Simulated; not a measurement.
# Timings for AlSi2H6OF3: MP2 and CCSD(T)

AlSi2H6OF3 has 13 atoms, and is taken here as neutral and with spin multiplicity 1. A run at the CCSD(T)/def2-SVP level (140 basis functions) took 12 s, on 2 threads of an Intel Xeon 6975P-C (Granite Rapids).

Neighbour distances include: Si–F 1.65 to 2.08 Å, Al–F 1.67 to 1.76 Å, Si–O 1.73 to 1.76 Å, Al–O 1.89 Å. Single points, computed with an electronic-structure code. Each one ran with 2 threads of an Intel Xeon 6975P-C (Granite Rapids).
- MP2 (def2-TZVPP, 334 functions; 19 frozen orbitals): 8.7 s; energy −1198.32568 hartree, correlation energy −1.32877 hartree
- CCSD(T) (def2-SVP, 140 functions; 19 frozen orbitals): 12 s; energy −1197.30364 hartree, correlation energy −1.08112 hartree

No cost ratio is given, since the runs differ in settings.

The CCSD(T)/def2-SVP run was launched with `dft run input.yaml --threads 2 --pin off --max-ram 6090MiB --events-out events.jsonl --progress --plain --runs-dir runs`.

Times are wall-clock times, each measured once on a shared host, where other jobs can slow it. The times of the program are those of a development build of December 2026. Unless noted, its times include a search for a lower state from other starts. Results belong to these settings; their convergence is not shown here.
